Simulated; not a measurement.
# What PBE and CCSD(T) cost for C2H7NO2Si

C2H7NO2Si has 13 atoms, and is taken here as neutral and with spin multiplicity 1. A run at the CCSD(T)/def2-TZVPP level (295 basis functions) needed 7.0 s, on one NVIDIA H100 GPU and 2 threads of an AMD EPYC 7R13 (Zen 3).

Neighbour distances include: Si–O 1.67 Å, Si–N 1.72 Å, Si–C 2.22 Å, C–O 1.41 to 1.43 Å. Single points, computed with an electronic-structure code. Each one ran with one NVIDIA H100 GPU and 2 threads of an AMD EPYC 7R13 (Zen 3).

| Method | Basis | Energy (hartree) | Correlation energy (hartree) | HOMO–LUMO gap (eV) | Dipole (D) | Wall time | Notes |
| --- | --- | --- | --- | --- | --- | --- | --- |
| PBE-D4 | def2-TZVPP (295 functions) | −574.78878 | – | 4.30 | 1.34 | 2.4 s | also forces |
| r²SCAN-D4 | def2-TZVPP (295 functions) | −575.08445 | – | 4.94 | 1.39 | 2.9 s | also forces |
| B3LYP-D4 | def2-TZVPP (295 functions) | −575.30072 | – | 6.11 | 1.46 | 2.9 s | also forces |
| PBE0-D4 | def2-TZVPP (295 functions) | −574.82969 | – | 6.55 | – | 2.4 s |  |
| ωB97X-V | def2-TZVPP (295 functions) | −575.12830 | – | 10.97 | – | 3.9 s |  |
| B2PLYP | def2-TZVPP (295 functions) | −574.92917 | – | – | – | 4.5 s | 10 frozen orbitals |
| MP2 | def2-QZVPP (565 functions) | −574.30786 | −1.21569 | – | – | 4.1 s | 10 frozen orbitals |
| CCSD(T) | def2-TZVPP (295 functions) | −574.28353 | −1.21430 | – | – | 7.0 s | 10 frozen orbitals |

No ratio to PBE-D4/def2-TZVPP is drawn for the higher levels, because of different settings or a GPU on a shared host.

The CCSD(T)/def2-TZVPP run was launched with `dft run in.yaml --threads 2 --pin off --events-out ev --progress --plain --max-ram 22528MiB --backend cuda --devices 0, --max-vram 18GiB`.

Times are wall-clock times, each measured once on a shared host, where other jobs can slow it. Other jobs may have used the GPU too. The times of the program are those of a development build of December 2026. Unless noted, its times include a search for a lower state from other starts. The results hold for the settings shown, and need not be converged.
